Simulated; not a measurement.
# How long does HSE06 take for YbF2?

The system is a crystal of composition YbF2. A run at the HSE06 level (3 atoms, 6×6×4 k mesh) needed 34 s, on 2 threads of an Arm Neoverse V2. Every run below took under a minute.

Cell: 3 atoms, space group P-3m1, edges of 3.718, 3.718 and 4.973 Å, angles of 90°, 90° and 120°, 19.85 Å³ per atom. Single points with forces, stress, populations and fields on a grid, computed with an electronic-structure code. Settings: no spin polarisation. Each one ran with 2 threads of an Arm Neoverse V2.

| Method | Basis | k mesh | Gap (eV) | Pressure (GPa) | Largest force (eV/Å) | Wall time | Notes |
| --- | --- | --- | --- | --- | --- | --- | --- |
| PBE | PAW, 420 eV | 10×10×8 | none | 0.0 | 0.003 | 22 s | also bands on a path, DOS and Bader charges |
| r²SCAN | PAW, 500 eV | 10×10×8 | none | −2.5 | 0.211 | 11 s |  |
| HSE06 | PAW, 420 eV | 6×6×4 | 1.42 | −0.2 | 0.006 | 34 s |  |

No ratio to PBE is drawn for r²SCAN or HSE06, since the runs differ in settings.

The HSE06 run was launched with `dft run input.yaml --threads 2 --pin off --max-ram 2662MiB --backend cpu --events-out ev --progress --plain --runs-dir out`.

Each time is the wall time of a single run on a shared host, where other jobs can slow it. The times of the program are those of a development build of December 2026. Gaps are read on the k mesh, which can miss the band edges. The results hold for the settings shown, and need not be converged.
